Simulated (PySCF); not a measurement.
# Timings for C4H5B2F: mPW1PW91 and PBE0

C4H5B2F (SMILES FB1C=CBC=C1) has 12 atoms, and is taken here as neutral and with spin multiplicity 1. An NMR calculation at the PBE0/pcSseg-1 level (144 basis functions) finished in 8.3 s in PySCF, on 1 thread of an Arm Neoverse V2.

Neighbour distances include: B–F 1.33 Å, C–C 1.35 Å, B–C 1.57 Å, C–H 1.10 Å. NMR calculations, run with PySCF 2.14.0 (with in-house routines). Settings: density fitting. Each one ran with 1 thread of an Arm Neoverse V2.

| Method | Basis | Mean C shielding (ppm) | Mean H shielding (ppm) | HOMO–LUMO gap (eV) | Wall time | Notes |
| --- | --- | --- | --- | --- | --- | --- |
| PBE0 | pcSseg-1 (144 functions) | 19.8 | 24.04 | 4.47 | 8.3 s | continuum solvent, dichloromethane |
| mPW1PW91 | pcSseg-2 (322 functions) | 14.9 | 24.08 | 4.50 | 32 s |  |

No cost ratio is given, since the runs differ in settings.

Each time is the wall time of a single run on a host shared with other jobs, which makes it rough. Results belong to these settings; their convergence is not shown here.
